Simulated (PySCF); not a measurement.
# C5H6F4O: results and run times by method

C5H6F4O (SMILES CC1(F)OC1(C)C(F)(F)F) has 16 atoms, and is taken here as neutral and with spin multiplicity 1. An NMR calculation at the PBE0/pcSseg-1 level (200 basis functions) took 29 s in PySCF, on 1 thread of an Arm Neoverse V2. Every run below took under a minute.

Neighbour distances: C–F 1.33 to 1.36 Å, C–O 1.38 to 1.41 Å, C–C 1.48 to 1.53 Å, C–H 1.08 to 1.09 Å. NMR calculations with field gradients, computed with PySCF 2.14.0 (with in-house routines). Settings: density fitting. Each run used 1 thread of an Arm Neoverse V2.

| Method | Basis | Mean C shielding (ppm) | Mean H shielding (ppm) | HOMO–LUMO gap (eV) | Wall time | Notes |
| --- | --- | --- | --- | --- | --- | --- |
| HCTH407 | def2-SVP (170 functions) | 128.9 | 30.26 | 7.94 | 20 s | continuum solvent, chloroform |
| PW91 | cc-pVDZ (170 functions) | 129.5 | 30.29 | 7.73 | 35 s |  |
| PBE0 | pcSseg-1 (200 functions) | 122.6 | 30.09 | 10.10 | 29 s |  |

No ratio to HCTH407/def2-SVP is drawn for PBE0/pcSseg-1, since the runs differ in settings.

Each time is the wall time of a single run on a shared host, where other jobs can slow it. Results belong to these settings; their convergence is not shown here.
